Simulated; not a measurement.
PtSi2 at 3 levels of theory: results, times and hardware

PtSi2 has 3 atoms, and is taken here as neutral and with spin multiplicity 3, which need not be its ground state. A run at the PBE0-D4/def2-TZVP level (114 basis functions) needed 1.6 s, on 4 threads of an Arm Neoverse V2. Every run below took under ten seconds.

Neighbour distances: Pt–Si 2.23 Å, Si–Si 2.51 Å. Single points, computed with an electronic-structure code. Settings: def2-TZVP (114 functions); unrestricted; no search from other starts; core potential. Hardware for each run: 4 threads of an Arm Neoverse V2.

Method     Energy (hartree)  Wall time  Notes
PBE-D4     −698.10232        1.2 s      started from an earlier run
r²SCAN-D4  −698.33295        3.7 s      started from an earlier run
PBE0-D4    −698.07779        1.6 s

No ratio to PBE-D4 is drawn for r²SCAN-D4 or PBE0-D4, because of different settings or a start from an earlier run.

The PBE0-D4 run was launched with:
    dft run in.yaml --threads 4 --pin off --events-out ev --progress --plain --max-ram 3916MiB

Times are wall-clock times, each measured once on a shared host, where other jobs can slow it. The times of the program are those of a development build of December 2026. Results belong to these settings; their convergence is not shown here.
